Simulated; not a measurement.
# How long does PBE-QIDH take for C2H4Cl2CuN2?

C2H4Cl2CuN2 has 11 atoms, and is taken here with a charge of −1 and with spin multiplicity 1. A run at the PBE-QIDH/def2-TZVPD level (324 basis functions) finished in 20 s, on 4 threads of an Arm Neoverse V1, building on an earlier run.

Neighbour distances include: Cu–Cl 2.19 Å, Cu–N 2.00 Å, C–N 1.29 Å, C–C 1.47 Å. Single points, run with an electronic-structure code. Settings: def2-TZVPD (324 functions); no search from other starts. Hardware for each run: 4 threads of an Arm Neoverse V1.
- PBE-D4 (started from an earlier run): 6.0 s; energy −2748.48345 hartree, HOMO–LUMO gap 0.66 eV
- PBE0-D4: 12 s; energy −2748.53594 hartree, HOMO–LUMO gap 2.31 eV
- PBE-QIDH (23 frozen orbitals; started from an earlier run): 20 s; energy −2748.04141 hartree

No ratio to PBE-D4 is drawn for PBE0-D4 or PBE-QIDH, because of different settings or a start from an earlier run.

The PBE-QIDH run was launched with `dft run in.yaml --threads 4 --pin off --events-out ev --progress --plain --max-ram 4787MiB`.

Times are wall-clock times, each measured once on a shared host, where other jobs can slow it. The times of the program are those of a development build of December 2026. Results belong to these settings; their convergence is not shown here.
